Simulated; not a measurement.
# What PBE and PBE0 cost for C5H11F3Ti

C5H11F3Ti has 20 atoms, and is taken here with a charge of +1 and with spin multiplicity 2. A run at the PBE0-D4/def2-TZVP level (359 basis functions) needed 23 s, on 4 threads of an Arm Neoverse V2. Every run below took under a minute.

Neighbour distances: Ti–F 1.75 to 1.76 Å, Ti–C 2.05 Å, C–C 1.54 Å, C–H 1.11 to 1.12 Å. Single points, computed with an electronic-structure code. Settings: def2-TZVP (359 functions); unrestricted; no search from other starts. Each run used 4 threads of an Arm Neoverse V2.
- PBE-D4 (started from an earlier run): 15 s; energy −1345.48947 hartree
- B97M-V (started from an earlier run): 55 s; energy −1345.92091 hartree
- PBE0-D4: 23 s; energy −1345.50385 hartree

No ratio to PBE-D4 is drawn for B97M-V or PBE0-D4, because of different settings or a start from an earlier run.

The PBE0-D4 run was launched with `dft run in.yaml --threads 4 --pin off --events-out ev --progress --plain --max-ram 4787MiB`.

Each time is the wall time of a single run on a host shared with other jobs, which makes it rough. The program was a development build of December 2026, and later builds may differ in speed. Results belong to these settings; their convergence is not shown here.
